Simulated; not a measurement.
# The cost of calculations on C2H2Li

C2H2Li has 5 atoms, and is taken here as neutral and with spin multiplicity 2. A run at the CCSD(T)/def2-TZVPP level (109 basis functions) needed 3.7 s, on 2 threads of an AMD EPYC 9R45 (Zen 5).

Neighbour distances: C–C 1.27 Å, Li–C 1.97 Å, C–H 1.09 Å. Single points, computed with an electronic-structure code. Settings: def2-TZVPP (109 functions); unrestricted. Hardware for each run: 2 threads of an AMD EPYC 9R45 (Zen 5).
- PBE-D4: 0.50 s; energy −84.73402 hartree
- r²SCAN-D4: 1.0 s; energy −84.80707 hartree
- B3LYP-D4: 0.70 s; energy −84.87666 hartree
- PBE0-D4: 0.55 s; energy −84.74205 hartree
- ωB97M-V: 1.6 s; energy −84.81362 hartree
- CCSD(T) (2 frozen orbitals): 3.7 s; energy −84.66517 hartree, correlation energy −0.38984 hartree

No ratio to PBE-D4 is drawn for the higher levels, because of different settings or searches for a lower state.

The CCSD(T) run was launched with `dft run in.yaml --threads 2 --pin off --events-out ev --progress --plain --max-ram 4352MiB`.

Times are wall-clock times, each measured once on a host shared with other jobs, which makes it rough. The times of the program are those of a development build of December 2026. Unless noted, its times include a search for a lower state from other starts. The results hold for the settings shown, and need not be converged.
